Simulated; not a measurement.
# C6H10NO: results and run times by method

C6H10NO (SMILES CCc1coc[n+]1C) has 18 atoms, and is taken here with a charge of +1 and with spin multiplicity 1. A run at the CCSD(T)/def2-SVP level (162 basis functions) took 63 s, on 4 threads of an Arm Neoverse V2.

Neighbour distances: C–O 1.30 to 1.36 Å, C–N 1.32 to 1.46 Å, C–C 1.36 to 1.52 Å, C–H 1.09 to 1.10 Å. Single points, run with an electronic-structure code. Hardware for each run: 4 threads of an Arm Neoverse V2.

| Method | Basis | Energy (hartree) | Correlation energy (hartree) | Wall time | Notes |
| --- | --- | --- | --- | --- | --- |
| MP2 | def2-TZVPP (388 functions) | −363.65843 | −1.41138 | 13 s | 8 frozen orbitals |
| CCSD(T) | def2-SVP (162 functions) | −363.10273 | −1.26230 | 63 s | 8 frozen orbitals |

No cost ratio is given, since the runs differ in settings.

Another geometry was used too. Neighbour distances: C–O 1.30 to 1.34 Å, C–N 1.32 to 1.44 Å, C–C 1.36 to 1.53 Å, C–H 1.07 to 1.09 Å. Single point, run with an electronic-structure code. Settings: def2-SVP (162 functions); no search from other starts. r²SCAN-D4 took 2.4 s on 4 threads of an Arm Neoverse V2. Result: energy −363.90319 hartree.

The CCSD(T)/def2-SVP run was launched with `dft run input.yaml --threads 4 --pin off --max-ram 7830MiB --events-out events.jsonl --progress --plain --runs-dir runs`.

Each time is the wall time of a single run on a shared host, where other jobs can slow it. The times of the program are those of a development build of December 2026. Unless noted, its times include a search for a lower state from other starts. Results belong to these settings; their convergence is not shown here.
